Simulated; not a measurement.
# How long does HSE06 take for Si7O15Cl?

The system is a supercell of composition Si7O15Cl. A run at the HSE06 level (23 atoms, 1×1×1 shifted k mesh) finished in 37 s, on 8 threads of an Arm Neoverse V2, building on an earlier run. Every run below took under a minute.

Cell: 23 atoms, edges of 8.726, 8.726 and 7.186 Å, angles of 65.7°, 65.7° and 48.6°, 15.93 Å³ per atom. Single points with forces, computed with an electronic-structure code. Settings: a 1×1×1 shifted k mesh; spin-polarised; total moment held. Hardware for each run: 8 threads of an Arm Neoverse V2.

| Method | Basis | Gap (eV) | Largest force (eV/Å) | Net moment (μB) | Wall time | Notes |
| --- | --- | --- | --- | --- | --- | --- |
| PBE | PAW (an earlier set), 550 eV | 0.71 | 0.021 | 1.00 | 4.2 s |  |
| r²SCAN | PAW (an earlier set), 500 eV | 1.81 | 0.600 | 1.00 | 6.5 s |  |
| HSE06 | PAW (an earlier set), 420 eV | 3.41 | 0.925 | 1.00 | 37 s | started from an earlier run; also populations, field gradients and analysis of states |

No ratio to PBE is drawn for r²SCAN or HSE06, since the runs differ in settings.

The HSE06 run was launched with `dft run input.yaml --threads 8 --pin off --max-ram 19783MiB --backend cpu --events-out ev --progress --plain --runs-dir out`.

Times are wall-clock times, each measured once on a shared host, where other jobs can slow it. The times of the program are those of a development build of December 2026. With spin, its times can include a search for a lower state. Gaps lie between the cell's highest filled and lowest empty level on the k mesh. The 1×1×1 mesh is coarse, and a denser one would cost more. The results hold for the settings shown, and need not be converged.
